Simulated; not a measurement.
# PH3: results and run times by method

PH3 has 4 atoms, and is taken here with a charge of −1 and with spin multiplicity 4, which need not be its ground state. A run at the CCSDT(Q)/aug-cc-pVTZ level (119 basis functions) finished in 44 s, on one NVIDIA H100 GPU and 2 threads of an AMD EPYC 7R13 (Zen 3).

Neighbour distances: P–H 1.44 Å. Single points, run with an electronic-structure code.

| Method | Basis | Energy (hartree) | Correlation energy (hartree) | Wall time | Hardware | Notes |
| --- | --- | --- | --- | --- | --- | --- |
| PBE | aug-cc-pVTZ (119 functions) | −342.77118 | – | 10 s | 1 × NVIDIA H100 + 2 threads, AMD EPYC 7R13 (Zen 3) | unrestricted |
| r²SCAN | aug-cc-pVTZ (119 functions) | −342.90660 | – | 14 s | 1 × NVIDIA H100 + 2 threads, AMD EPYC 7R13 (Zen 3) | unrestricted |
| HF | aug-cc-pVTZ (119 functions) | −342.26682 | – | 7.0 s | 1 thread, AMD EPYC 7R13 (Zen 3) | unrestricted |
| B3LYP | aug-cc-pVTZ (119 functions) | −342.95634 | – | 4.5 s | 1 × NVIDIA H100 + 2 threads, AMD EPYC 7R13 (Zen 3) | unrestricted |
| PBE0 | aug-cc-pVTZ (119 functions) | −342.79948 | – | 7.0 s | 1 × NVIDIA H100 + 2 threads, AMD EPYC 7R13 (Zen 3) | unrestricted |
| ωB97M-V | aug-cc-pVTZ (119 functions) | −342.88096 | – | 7.5 s | 1 × NVIDIA H100 + 2 threads, AMD EPYC 7R13 (Zen 3) | unrestricted |
| B2PLYP | aug-cc-pVTZ (119 functions) | −342.79438 | – | 8.5 s | 1 × NVIDIA H100 + 2 threads, AMD EPYC 7R13 (Zen 3) | 5 frozen orbitals; unrestricted |
| RPA@PBE | aug-cc-pVTZ (119 functions) | −342.59643 | −0.35030 | 9.0 s | 1 × NVIDIA H100 + 2 threads, AMD EPYC 7R13 (Zen 3) | 5 frozen orbitals; unrestricted |
| CCSD(T) | aug-cc-pVDZ (54 functions) | −342.40966 | −0.16714 | 1.1 s | 1 thread, Arm Neoverse V2 | 5 frozen orbitals; unrestricted; no search from other starts |
| CCSDT(Q) | aug-cc-pVTZ (119 functions) | −342.46401 | −0.20233 | 44 s | 1 × NVIDIA H100 + 2 threads, AMD EPYC 7R13 (Zen 3) | 5 frozen orbitals; restricted open-shell |

No ratio to PBE/aug-cc-pVTZ is drawn for the higher levels, because of different hardware or settings or searches for a lower state. The highest filled level lies above zero in at least one run, where the extra charge is then held only by the finite basis.

The CCSDT(Q)/aug-cc-pVTZ run was launched with `dft run in.yaml --threads 2 --pin off --events-out ev --progress --plain --max-ram 24576MiB --backend cuda --devices 0, --max-vram 18GiB`.

Each time is the wall time of a single run on a host shared with other jobs, which makes it rough. Other jobs may have used the GPU too. The program was a development build of December 2026, and later builds may differ in speed. Unless noted, its times include a search for a lower state from other starts. The results hold for the settings shown, and need not be converged.
